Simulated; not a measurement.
# Timings for C2H11BN2Si2: r²SCAN, CCSD(T) and more

C2H11BN2Si2 (SMILES NBN1[SiH2]CC[SiH2]1) has 18 atoms, and is taken here as neutral and with spin multiplicity 1. A run at the CCSD(T)/def2-SVP level (161 basis functions) took 35 s, on 4 threads of an Arm Neoverse V2.

Neighbour distances include: Si–N 1.76 to 1.77 Å, Si–C 1.89 to 1.90 Å, C–C 1.55 Å, B–N 1.41 to 1.44 Å. Single points, run with an electronic-structure code. Each one ran with 4 threads of an Arm Neoverse V2.
- MP2 (def2-TZVPP, 393 functions; 15 frozen orbitals): 10 s; energy −794.95162 hartree, correlation energy −1.10753 hartree
- CCSD(T) (def2-SVP, 161 functions; 15 frozen orbitals): 35 s; energy −794.39801 hartree, correlation energy −1.00535 hartree

No ratio is drawn from the two times, since the runs differ in settings.

Another geometry was used too. Neighbour distances include: Si–N 1.75 Å, Si–C 1.90 Å, C–C 1.53 Å, B–N 1.39 to 1.43 Å. Single point, computed with an electronic-structure code. Settings: def2-SVP (161 functions); no search from other starts. r²SCAN-D4 took 2.1 s on 4 threads of an Arm Neoverse V2. Result: energy −795.78333 hartree.

The CCSD(T)/def2-SVP run was launched with `dft run input.yaml --threads 4 --pin off --max-ram 7830MiB --events-out events.jsonl --progress --plain --runs-dir runs`.

Times are wall-clock times, each measured once on a host shared with other jobs, which makes it rough. The program was a development build of December 2026, and later builds may differ in speed. Unless noted, its times include a search for a lower state from other starts. The results hold for the settings shown, and need not be converged.
